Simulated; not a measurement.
Yb3O4 at 3 levels of theory: results, times and hardware

The system is a crystal of composition Yb3O4. A run at the r²SCAN level (7 atoms, 8×8×8 k mesh) took 5.5 min, on 1 thread of an Arm Neoverse V2. Every run below took under ten minutes.

Cell: 7 atoms, space group Pm-3m, edges of 4.662 Å, angles of 90°, 14.48 Å³ per atom. Single points with forces, stress, bands on a path, DOS, Bader charges and populations, computed with an electronic-structure code. Settings: an 8×8×8 k mesh; spin-polarised. Each one ran with 1 thread of an Arm Neoverse V2.

Method  Basis        Gap (eV)  Pressure (GPa)  Net moment (μB)  Wall time  Notes
PBE     PAW, 420 eV  none      0.0             2.00             2.6 min    started from an earlier run
PBEsol  PAW, 420 eV  none      −5.8            2.00             2.4 min    also fields on a grid
r²SCAN  PAW, 500 eV  none      −3.8            2.00             5.5 min    also fields on a grid

No ratio to PBE is drawn for r²SCAN, since the runs differ in settings.

The r²SCAN run was launched with:
    dft run input.yaml --threads 1 --pin off --max-ram 2048MiB --backend cpu --events-out ev --progress --plain --runs-dir out

Times are wall-clock times, each measured once on a shared host, where other jobs can slow it. The times of the program are those of a development build of December 2026. With spin, its times can include a search for a lower state. Some runs may not have reached the lowest state. The results hold for the settings shown, and need not be converged.
